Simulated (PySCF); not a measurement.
C4H4N at 3 levels of theory: results, times and hardware

C4H4N (SMILES C=C[C]1C=N1) has 9 atoms, and is taken here as neutral and with spin multiplicity 2. A run at the M06-2X/def2-TZVP level (179 basis functions) needed 51 s in PySCF, on 1 thread of an Intel Xeon Platinum 8259CL (Cascade Lake). Every run below took under a minute.

Neighbour distances: C–N 1.29 to 1.46 Å, C–C 1.37 to 1.39 Å, C–H 1.09 to 1.10 Å. Single points, computed with PySCF 2.14.0 (with in-house routines). Settings: unrestricted; density fitting. Hardware for each run: 1 thread of an Intel Xeon Platinum 8259CL (Cascade Lake).

Method       Basis                      Energy (hartree)  Dipole (D)  Wall time
LDA          pcseg-1 (90 functions)     −207.50931        2.09        7.3 s
TPSS-D3(BJ)  pcseg-2 (206 functions)    −209.55150        2.03        48 s
M06-2X       def2-TZVP (179 functions)  −209.40881        2.08        51 s

No ratio to LDA/pcseg-1 is drawn for TPSS-D3(BJ)/pcseg-2 or M06-2X/def2-TZVP, since the runs differ in settings.

Times are wall-clock times, each measured once on a shared host, where other jobs can slow it. The results hold for the settings shown, and need not be converged.
